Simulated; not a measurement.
# The cost of calculations on C2H5FMg

C2H5FMg has 9 atoms, and is taken here with a charge of +1 and with spin multiplicity 2. A run at the CCSD(T)/cc-pVDZ level (85 basis functions) needed 2.1 min, on 1 thread of an Arm Neoverse V2. Every run below took under five minutes.

Neighbour distances: Mg–F 1.76 Å, Mg–C 2.09 Å, C–C 1.53 Å, C–H 1.09 to 1.10 Å. Single points, run with an electronic-structure code. Settings: cc-pVDZ (85 functions); unrestricted. Each one ran with 1 thread of an Arm Neoverse V2.

| Method | Energy (hartree) | Correlation energy (hartree) | Wall time | Notes |
| --- | --- | --- | --- | --- |
| PBE | −378.52768 | – | 14 s |  |
| revPBE | −378.76435 | – | 14 s |  |
| r²SCAN | −378.74905 | – | 25 s |  |
| HF | −377.45164 | – | 3.6 s |  |
| B3LYP | −378.88358 | – | 17 s |  |
| PBE0 | −378.56090 | – | 15 s |  |
| ωB97M-V | −378.76742 | – | 2.4 min |  |
| MP2 | −377.93913 | −0.48750 | 8.1 s | 4 frozen orbitals |
| CCSD(T) | −377.98736 | −0.53573 | 2.1 min | 4 frozen orbitals |

No ratio to PBE is drawn for the higher levels, because of different settings or searches for a lower state. MP2 gives 91 % of the correlation energy of CCSD(T).

The CCSD(T) run was launched with `dft run input.yaml --threads 1 --pin off --max-ram 2610MiB --events-out events.jsonl --progress --plain --runs-dir runs`.

Each time is the wall time of a single run on a host shared with other jobs, which makes it rough. The program was a development build of December 2026, and later builds may differ in speed. Unless noted, its times include a search for a lower state from other starts. The results hold for the settings shown, and need not be converged.
